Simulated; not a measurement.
# What PBE and CCSDT(Q) cost for GaNHO

GaNHO has 4 atoms, and is taken here as neutral and with spin multiplicity 2. A run at the CCSDT(Q)/cc-pVDZ level (60 basis functions) finished in 7.3 min, on 1 thread of an Arm Neoverse N1. Every run below took under ten minutes.

Neighbour distances: Ga–O 1.65 Å, Ga–N 1.82 Å, N–H 1.03 Å. Single points, run with an electronic-structure code. Settings: cc-pVDZ (60 functions); unrestricted. Each one ran with 1 thread of an Arm Neoverse N1.

| Method | Energy (hartree) | Correlation energy (hartree) | Wall time | Notes |
| --- | --- | --- | --- | --- |
| PBE | −2054.88945 | – | 8.0 s |  |
| B97M-V | −2054.90983 | – | 21 s |  |
| r²SCAN | −2055.23921 | – | 15 s |  |
| HF | −2053.01999 | – | 12 s |  |
| B3LYP | −2055.35837 | – | 6.5 s |  |
| PBE0 | −2054.91120 | – | 6.5 s |  |
| ωB97M-V | −2055.16196 | – | 24 s |  |
| B2PLYP | −2054.78441 | – | 8.0 s | 16 frozen orbitals |
| MP2 | −2053.43901 | −0.41902 | 13 s | 11 frozen orbitals; also forces |
| RPA@PBE | −2053.59540 | −0.65124 | 10 s | 16 frozen orbitals |
| CCSD(T) | −2053.44494 | −0.42494 | 50 s | 16 frozen orbitals |
| CCSDT(Q) | −2053.45018 | −0.43017 | 7.3 min | 16 frozen orbitals |

No ratio to PBE is drawn for the higher levels, because of different settings or searches for a lower state. CCSDT(Q) lies 5.24 millihartree below CCSD(T). The T1 diagnostic reaches 0.047, so coupled cluster is less dependable here than usual.

The CCSDT(Q) run was launched with `dft run in.yaml --threads 1 --pin off --events-out ev --progress --plain --max-ram 2393MiB`.

Times are wall-clock times, each measured once on a host shared with other jobs, which makes it rough. The program was a development build of December 2026, and later builds may differ in speed. Unless noted, its times include a search for a lower state from other starts. Results belong to these settings; their convergence is not shown here.
